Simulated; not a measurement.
# How long does r²SCAN take for Cu2AlSb3?

The system is a crystal of composition Cu2AlSb3. A run at the r²SCAN level (6 atoms, 12×12×12 k mesh) took 2.0 min, on 1 thread of an Intel Xeon Platinum 8488C (Sapphire Rapids). Every run below took under five minutes.

Cell: 6 atoms, space group R-3m, edges of 8.775 Å, angles of 27.8°, 21.60 Å³ per atom. Single points with forces and stress, computed with an electronic-structure code. Settings: a 12×12×12 k mesh; no spin polarisation. Each one ran with 1 thread of an Intel Xeon Platinum 8488C (Sapphire Rapids).
- PBE (plane waves to 420 eV with PAW; also bands on a path, DOS, Bader charges, populations and fields on a grid): 4.4 min; no gap, pressure 0.0 GPa, largest force 0.004 eV/Å
- r²SCAN (plane waves to 500 eV with PAW): 2.0 min; no gap, pressure −1.9 GPa, largest force 0.137 eV/Å

No ratio is drawn from the two times, since the runs differ in settings.

The r²SCAN run was launched with `dft run input.yaml --threads 1 --pin off --max-ram 2560MiB --backend cpu --events-out ev --progress --plain --runs-dir out`.

Each time is the wall time of a single run on a host shared with other jobs, which makes it rough. The times of the program are those of a development build of December 2026. Results belong to these settings; their convergence is not shown here.
